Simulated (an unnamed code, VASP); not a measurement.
What PBE and HSE06 cost for CuGaSe2

The system is a crystal of composition CuGaSe2. A run at the HSE06 level (8 atoms, 4×4×4 k mesh) took 3.6 min in the unnamed code, on 8 threads of an Intel Xeon Platinum 8488C (Sapphire Rapids).

Cell: 8 atoms, space group I-42d, edges of 6.821 Å, angles of 131.4°, 131.4° and 71.1°, 21.82 Å³ per atom. Single points with forces, stress and bands on a path, computed with the unnamed code. Settings: no spin polarisation.

Method  Basis        k mesh  Gap (eV)  Pressure (GPa)  Largest force (eV/Å)  Wall time  Hardware                                                Notes
PBE     PAW, 420 eV  6×6×6   0.18      2.5             0.166                 14 s       8 threads, Intel Xeon Platinum 8488C (Sapphire Rapids)
r²SCAN  PAW, 500 eV  6×6×6   0.56      0.0             0.001                 13 s       8 threads, Intel Xeon Platinum 8488C (Sapphire Rapids)
HF      PAW, 420 eV  4×4×4   8.19      7.2             1.289                 4.2 min    8 threads, Intel Xeon Platinum 8488C (Sapphire Rapids)
HSE06   PAW, 420 eV  4×4×4   1.35      0.9             0.234                 3.6 min    8 threads, Intel Xeon Platinum 8488C (Sapphire Rapids)
HSE06   PAW, 420 eV  4×4×4   1.35      0.9             0.234                 2.7 min    1 × NVIDIA H100 + 2 threads, AMD EPYC 7R13 (Zen 3)
PBE0    PAW, 420 eV  4×4×4   1.97      0.7             0.253                 2.4 min    8 threads, Intel Xeon Platinum 8488C (Sapphire Rapids)  also fields on a grid

On like hardware and at like settings, HSE06 (CPU) took about 0.86 times as long as HF. A ratio under one can come from fewer iterations or a quieter host. No ratio to HF is drawn for HSE06 (GPU) or PBE0, since the runs differ in hardware or settings.

Starting cell: 8 atoms, space group I-42d, edges of 6.796 Å, angles of 131.2°, 131.2° and 71.6°, 21.76 Å³ per atom. Relaxations of cell and atoms, run with VASP 6.6.1. Settings: no spin polarisation. Each run used 1 MPI rank on an Intel Xeon (Emerald Rapids).

Method     Basis                       k mesh    Relaxed volume (Å³/atom)  Gap (eV)
PBE        PAW (Cu, Ga_d, Se), 600 eV  10×10×10  22.71                     none
r²SCAN-D4  PAW (Cu, Ga_d, Se), 660 eV  6×6×6     21.55                     0.62

r²SCAN-D4 includes a first relaxation with PBE.

Starting cell: 8 atoms, space group I-42d, edges of 6.819 Å, angles of 131.4°, 131.4° and 71.1°, 21.81 Å³ per atom. Relaxation of cell and atoms, run with the unnamed code. Further output: fields on a grid. Settings: plane waves to 420 eV with PAW; a 4×4×4 k mesh; no spin polarisation. HSE06 took 2.2 min on 8 threads of an Intel Xeon 6975P-C (Granite Rapids). Result: relaxed volume 22.16 Å³/atom, gap 1.36 eV.

The HSE06 (single point, CPU) run was launched with:
    dft run input.yaml --threads 8 --pin off --max-ram 20275MiB --backend cpu --events-out ev --progress --plain --runs-dir out

Each time is the wall time of a single run on a host shared with other jobs, which makes it rough. Other jobs may have used the GPU too. The times of the unnamed code are those of a development build of December 2026. Gaps are read on the k mesh, which can miss the band edges. The results hold for the settings shown, and need not be converged.
